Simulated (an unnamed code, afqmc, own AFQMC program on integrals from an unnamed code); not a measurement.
# AFQMC/CISD for CHSi

CHSi has 3 atoms, and is taken here with a charge of +1 and with spin multiplicity 3, which need not be its ground state. A run at the AFQMC/CISD/aug-cc-pVTZ level (119 basis functions) finished in afqmc, on one NVIDIA H100 GPU and 2 threads of an AMD EPYC 7R13 (Zen 3), building on an earlier run.

Neighbour distances: Si–C 1.73 Å, Si–H 1.50 Å. Single points, computed with the unnamed code.

| Method | Basis | Energy (hartree) | Correlation energy (hartree) | Wall time | Hardware | Notes |
| --- | --- | --- | --- | --- | --- | --- |
| LDA | 6-31G (24 functions) | −326.02411 | – | 0.66 s | 1 thread, Intel Xeon Platinum 8259CL (Cascade Lake) | unrestricted |
| PBE | 6-31G (24 functions) | −327.36963 | – | 1.4 s | 1 thread, Intel Xeon Platinum 8259CL (Cascade Lake) | unrestricted |
| B97M-V | 6-31G (24 functions) | −327.49506 | – | 6.0 s | 1 thread, Intel Xeon Platinum 8259CL (Cascade Lake) | unrestricted |
| r²SCAN | 6-31G (24 functions) | −327.51098 | – | 3.9 s | 1 thread, Intel Xeon Platinum 8259CL (Cascade Lake) | unrestricted |
| HF | 6-31G (24 functions) | −326.80956 | – | 0.72 s | 1 thread, Intel Xeon Platinum 8259CL (Cascade Lake) | unrestricted |
| B3LYP | 6-31G (24 functions) | −327.58323 | – | 0.84 s | 1 thread, Intel Xeon Platinum 8259CL (Cascade Lake) | unrestricted |
| PBE0 | 6-31G (24 functions) | −327.38838 | – | 0.93 s | 1 thread, Intel Xeon Platinum 8259CL (Cascade Lake) | unrestricted |
| ωB97M-V | 6-31G (24 functions) | −327.52692 | – | 3.6 s | 1 thread, Intel Xeon Platinum 8259CL (Cascade Lake) | unrestricted |
| B2PLYP | 6-31G (24 functions) | −327.37463 | – | 1.1 s | 1 thread, Intel Xeon Platinum 8259CL (Cascade Lake) | 6 frozen orbitals; unrestricted |
| MP2 | 6-31G (24 functions) | −326.88871 | −0.11015 | 0.69 s | 1 thread, Intel Xeon Platinum 8259CL (Cascade Lake) | no frozen orbitals; restricted open-shell; density fitting |
| RPA@PBE | 6-31G (24 functions) | −326.99194 | −0.22816 | 2.4 s | 1 thread, Intel Xeon Platinum 8259CL (Cascade Lake) | 6 frozen orbitals; unrestricted |
| FIC-NEVPT4(SD)(8,5) | 6-31G (24 functions) | −326.90833 | – | 1.1 s | 1 thread, Intel Xeon Platinum 8259CL (Cascade Lake) | restricted open-shell; no search from other starts |
| CCSD(T) | 6-31G (24 functions) | −326.91927 | −0.10971 | 3.0 s | 1 thread, Intel Xeon Platinum 8259CL (Cascade Lake) | 6 frozen orbitals; unrestricted |
| CCSD(T) | def2-TZVPP (87 functions) | −327.10131 | −0.22799 | 27 s | 1 thread, AMD EPYC 7R13 (Zen 3) | 6 frozen orbitals; unrestricted |
| CCSD(T) | def2-QZVPP (157 functions) | −327.12196 | −0.23867 | 22 s | 1 × NVIDIA H100 + 2 threads, AMD EPYC 7R13 (Zen 3) | 6 frozen orbitals; unrestricted |
| CCSDT(Q) | 6-31G (24 functions) | −326.92189 | −0.11233 | 7.0 s | 1 thread, Intel Xeon Platinum 8259CL (Cascade Lake) | 6 frozen orbitals; unrestricted |
| CCSDTQ | 6-31G (24 functions) | −326.92197 | −0.11240 | 46 s | 1 thread, Intel Xeon Platinum 8259CL (Cascade Lake) | 6 frozen orbitals; unrestricted |
| full CI | 6-31G (24 functions) | −326.92205 | – | 41 s | 1 thread, Intel Xeon Platinum 8259CL (Cascade Lake) | 6 frozen orbitals; restricted open-shell |

No ratio to PBE/6-31G is drawn for the higher levels, because of different hardware or settings or searches for a lower state. Some correlated runs don't start from the lowest Hartree–Fock determinant. ⟨S²⟩ of the unrestricted determinant reaches 2.66, against 2.00 for a pure spin state. CCSDTQ/6-31G lies 2.70 millihartree below CCSD(T)/6-31G. The T1 diagnostic reaches 0.096, so coupled cluster is less dependable here than usual. A busy host probably lengthened the run of CCSD(T)/def2-QZVPP.

Another geometry was used too. Neighbour distances: Si–C 1.84 Å, Si–H 1.53 Å. Single point, computed with afqmc (an in-house AFQMC program). Settings: aug-cc-pVTZ (119 functions); unrestricted; 8 correlated electrons; integrals made beforehand; AFQMC/CISD (phaseless, with the CISD trial state; statistical error 0.32 millihartree). Result: energy −327.12211 hartree.

The AFQMC/CISD/aug-cc-pVTZ run was launched with `afqmc ham --method phaseless --trial cisd --walkers 200 --populations 10 --least-time 60 --time-step 0.005 --steps-per-block 50 --equilibration-blocks 28 --max-blocks 4000 --target-error 0.00017 --factor-cut 1e-05 --start spin_pure --seed 3975 --release-times 0.24,0.51,0.99,1.62,2.4 --release-step 0.03 --release-every 3 --taylor-order 6`.

Each time is the wall time of a single run on a host shared with other jobs, which makes it rough. Other jobs may have used the GPU too. The times of the unnamed code are those of a development build of December 2026. Unless noted, its times include a search for a lower state from other starts. The results hold for the settings shown, and need not be converged.
